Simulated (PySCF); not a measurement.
# How long does ωB97X take for C2H6O2Re?

C2H6O2Re has 11 atoms, and is taken here with a charge of +1 and with spin multiplicity 1. A run at the ωB97X level (118 basis functions) finished in 11 s in PySCF, on 2 threads of an Arm Neoverse V1, building on an earlier run.

Neighbour distances: Re–O 1.68 to 1.80 Å, Re–C 2.01 Å, C–O 1.43 Å, C–H 1.11 to 1.12 Å. Single points with forces, run with PySCF 2.14.0. Settings: Re def2-SVP with ECP60, O def2-SVP, C def2-SVP, H def2-SVP (118 functions); density fitting; started from an earlier run. Hardware for each run: 2 threads of an Arm Neoverse V1.

| Method | Energy (hartree) | HOMO–LUMO gap (eV) | Wall time |
| --- | --- | --- | --- |
| BP86 | −308.25429 | 0.59 | 9.1 s |
| TPSS | −308.16909 | 0.84 | 16 s |
| HF | −305.96751 | 10.96 | 3.0 s |
| ωB97X | −308.04240 | 7.77 | 11 s |

No ratio to BP86 is drawn for TPSS or ωB97X, because of a start from an earlier run.

The ωB97X run was launched with `OMP_NUM_THREADS=2 python run.py`.

Each time is the wall time of a single run on a shared host, where other jobs can slow it. The results hold for the settings shown, and need not be converged.
